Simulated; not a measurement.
# How long does PBE0 take for C5H7NO?

C5H7NO (SMILES C#CC1COC1N) has 14 atoms, and is taken here as neutral and with spin multiplicity 3, which need not be its ground state. A run at the PBE0/def2-SVPD level (199 basis functions) finished in 32 s, on 2 threads of an Intel Xeon at 2.7 GHz.

Neighbour distances include: C–O 1.43 to 1.46 Å, C–N 1.41 Å, C–C 1.22 to 1.55 Å, N–H 1.02 Å. Single point, run with an electronic-structure code. Settings: def2-SVPD (199 functions); unrestricted. PBE0 took 32 s on 2 threads of an Intel Xeon at 2.7 GHz. Result: energy −323.82783 hartree.

Another geometry was used too. Neighbour distances include: C–O 1.43 to 1.45 Å, C–N 1.42 Å, C–C 1.20 to 1.55 Å, N–H 1.01 Å. Single point, computed with an electronic-structure code. Settings: def2-SVP (133 functions); unrestricted; no search from other starts. r²SCAN-D4 took 11 s on 2 threads of an Intel Xeon at 2.7 GHz. Result: energy −323.98133 hartree.

The PBE0/def2-SVPD run was launched with `dft run input.yaml --threads 2 --pin off --max-ram 5220MiB --events-out events.jsonl --progress --plain --runs-dir runs`.

Times are wall-clock times, each measured once on a host shared with other jobs, which makes it rough. The program was a development build of December 2026, and later builds may differ in speed. Unless noted, its times include a search for a lower state from other starts. The results hold for the settings shown, and need not be converged.
